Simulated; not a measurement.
# Timings for C6H4N2O2: r²SCAN, CCSD(T) and more

C6H4N2O2 (SMILES O=Cc1cc(C=O)ncn1) has 14 atoms, and is taken here as neutral and with spin multiplicity 1. A run at the CCSD(T)/def2-SVP level (160 basis functions) needed 3.5 min, on 2 threads of an Intel Xeon at 2.5 GHz (Skylake/Cascade Lake). Every run below took under five minutes.

Neighbour distances: C–O 1.20 Å, C–N 1.33 Å, C–C 1.39 to 1.50 Å, C–H 1.09 to 1.12 Å. Single points, run with an electronic-structure code. Each run used 2 threads of an Intel Xeon at 2.5 GHz (Skylake/Cascade Lake).

| Method | Basis | Energy (hartree) | Correlation energy (hartree) | Wall time | Notes |
| --- | --- | --- | --- | --- | --- |
| MP2 | def2-TZVPP (366 functions) | −490.08592 | −1.75876 | 76 s | 10 frozen orbitals |
| CCSD(T) | def2-SVP (160 functions) | −489.29108 | −1.52544 | 3.5 min | 10 frozen orbitals |

No cost ratio is given, since the runs differ in settings.

Another geometry was used too. Neighbour distances: C–O 1.20 Å, C–N 1.32 to 1.33 Å, C–C 1.39 to 1.49 Å, C–H 1.08 to 1.11 Å. Single point, run with an electronic-structure code. Settings: def2-SVP (160 functions); no search from other starts. r²SCAN-D4 took 7.2 s on 2 threads of an Intel Xeon at 2.5 GHz (Skylake/Cascade Lake). Result: energy −490.33240 hartree, HOMO–LUMO gap 2.47 eV.

The CCSD(T)/def2-SVP run was launched with `dft run input.yaml --threads 2 --pin off --max-ram 5220MiB --events-out events.jsonl --progress --plain --runs-dir runs`.

Each time is the wall time of a single run on a shared host, where other jobs can slow it. The times of the program are those of a development build of December 2026. Unless noted, its times include a search for a lower state from other starts. Results belong to these settings; their convergence is not shown here.
